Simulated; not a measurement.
# In2PN: results and run times by method

The system is a crystal of composition In2PN. A run at the HSE06 level (8 atoms, 4×4×2 k mesh) took 1.7 min, on 4 threads of an Intel Xeon 6975P-C (Granite Rapids).

Cell: 8 atoms, space group Cm, edges of 6.648, 6.648 and 6.683 Å, angles of 100.3°, 100.3° and 33.7°, 20.10 Å³ per atom. Single points with forces, stress and bands on a path, run with an electronic-structure code. Settings: no spin polarisation. Hardware for each run: 4 threads of an Intel Xeon 6975P-C (Granite Rapids).

| Method | Basis | k mesh | Gap (eV) | Pressure (GPa) | Largest force (eV/Å) | Wall time | Notes |
| --- | --- | --- | --- | --- | --- | --- | --- |
| PBE | PAW, 420 eV | 8×8×4 | none | 2.5 | 0.062 | 9.5 s |  |
| r²SCAN | PAW, 500 eV | 8×8×4 | none | 0.0 | 0.007 | 16 s |  |
| HSE06 | PAW, 420 eV | 4×4×2 | 0.11 | −0.7 | 0.044 | 1.7 min | also fields on a grid |

No ratio to PBE is drawn for r²SCAN or HSE06, since the runs differ in settings.

Starting cell: 8 atoms, space group Cm, edges of 6.707, 6.707 and 6.754 Å, angles of 100.1°, 100.1° and 33.7°, 20.70 Å³ per atom. Relaxation of cell and atoms, run with an electronic-structure code. Further output: fields on a grid. Settings: plane waves to 500 eV with PAW; a 6×6×4 k mesh; no spin polarisation. r²SCAN took 47 s on 4 threads of an Intel Xeon 6975P-C (Granite Rapids). Result: relaxed volume 20.10 Å³/atom, gap 0.03 eV.

The HSE06 run was launched with `dft run input.yaml --threads 4 --pin off --max-ram 6451MiB --backend cpu --events-out ev --progress --plain --runs-dir out`.

Each time is the wall time of a single run on a shared host, where other jobs can slow it. The program was a development build of December 2026, and later builds may differ in speed. Gaps are read on the k mesh, which can miss the band edges. Results belong to these settings; their convergence is not shown here.
